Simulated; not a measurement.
# How long does HSE06 take for CdGa15As16H?

The system is a supercell of composition CdGa15As16H with a charge of +1 per cell. A run at the HSE06 level (33 atoms, 1×1×1 shifted k mesh) finished in 7.8 min, on 8 threads of an Arm Neoverse V1, building on an earlier run. Every run below took under ten minutes.

Cell: 33 atoms, edges of 9.812 Å, angles of 109.5°, 22.04 Å³ per atom. Single points with forces, run with an electronic-structure code. Settings: a 1×1×1 shifted k mesh; spin-polarised; total moment held. Each one ran with 8 threads of an Arm Neoverse V1.
- PBE (plane waves to 550 eV with PAW (an earlier set)): 26 s; gap 0.09 eV, largest force 0.029 eV/Å, net moment 1.00 μB
- r²SCAN (plane waves to 500 eV with PAW (an earlier set)): 40 s; gap 0.15 eV, largest force 0.382 eV/Å, net moment 1.00 μB
- HSE06 (plane waves to 420 eV with PAW (an earlier set); started from an earlier run; also populations, field gradients and analysis of states): 7.8 min; largest force 0.312 eV/Å

No ratio to PBE is drawn for r²SCAN or HSE06, since the runs differ in settings. At one k point in this cell, the results of HSE06 may be off.

The HSE06 run was launched with `dft run input.yaml --threads 8 --pin off --max-ram 19783MiB --backend cpu --events-out ev --progress --plain --runs-dir out`.

Each time is the wall time of a single run on a host shared with other jobs, which makes it rough. The program was a development build of December 2026, and later builds may differ in speed. With spin, its times can include a search for a lower state. Gaps lie between the cell's highest filled and lowest empty level on the k mesh. The 1×1×1 mesh is coarse, and a denser one would cost more. Results belong to these settings; their convergence is not shown here.
